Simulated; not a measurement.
# What PBE and CCSD(T) cost for CNaO

CNaO has 3 atoms, and is taken here with a charge of +1 and with spin multiplicity 1. A run at the CCSD(T)/def2-TZVPPD level (112 basis functions) took 2.0 s, on 2 threads of an Intel Xeon Platinum 8488C (Sapphire Rapids). Every run below took under ten seconds.

Neighbour distances: Na–C 2.57 Å, C–O 1.11 Å. Single points, computed with an electronic-structure code. Each run used 2 threads of an Intel Xeon Platinum 8488C (Sapphire Rapids).

| Method | Basis | Energy (hartree) | Correlation energy (hartree) | Wall time | Notes |
| --- | --- | --- | --- | --- | --- |
| PBE-D4 | def2-TZVPPD (112 functions) | −275.21785 | – | 0.65 s |  |
| revPBE-D4 | def2-TZVPPD (112 functions) | −275.39211 | – | 0.65 s |  |
| B97M-V | def2-TZVPPD (112 functions) | −275.40235 | – | 2.0 s |  |
| r²SCAN-D4 | def2-TZVPPD (112 functions) | −275.37155 | – | 1.0 s |  |
| B3LYP-D4 | def2-TZVPPD (112 functions) | −275.47401 | – | 0.85 s |  |
| HSE06-D4 | def2-TZVPPD (112 functions) | −275.22045 | – | 0.95 s |  |
| ωB97M-V | def2-TZVPPD (112 functions) | −275.42410 | – | 2.5 s |  |
| B2PLYP | def2-TZVPPD (112 functions) | −275.32189 | – | 1.3 s | 3 frozen orbitals |
| MP2 | def2-QZVPPD (187 functions) | −275.04854 | −0.56799 | 1.9 s | 3 frozen orbitals |
| CCSD(T) | def2-TZVPPD (112 functions) | −275.01328 | −0.54406 | 2.0 s | 3 frozen orbitals |

On like hardware and at like settings, ωB97M-V/def2-TZVPPD took about 1.2 times as long as B97M-V/def2-TZVPPD, B2PLYP/def2-TZVPPD about 0.63 times and CCSD(T)/def2-TZVPPD about as long. A ratio under one can come from fewer iterations or a quieter host. No ratio to B97M-V/def2-TZVPPD is drawn for B3LYP-D4/def2-TZVPPD, HSE06-D4/def2-TZVPPD or MP2/def2-QZVPPD, because of different settings or a very short run.

The CCSD(T)/def2-TZVPPD run was launched with `dft run in.yaml --threads 2 --pin off --events-out ev --progress --plain --max-ram 5222MiB`.

Times are wall-clock times, each measured once on a host shared with other jobs, which makes it rough. The times of the program are those of a development build of December 2026. Unless noted, its times include a search for a lower state from other starts. The results hold for the settings shown, and need not be converged.
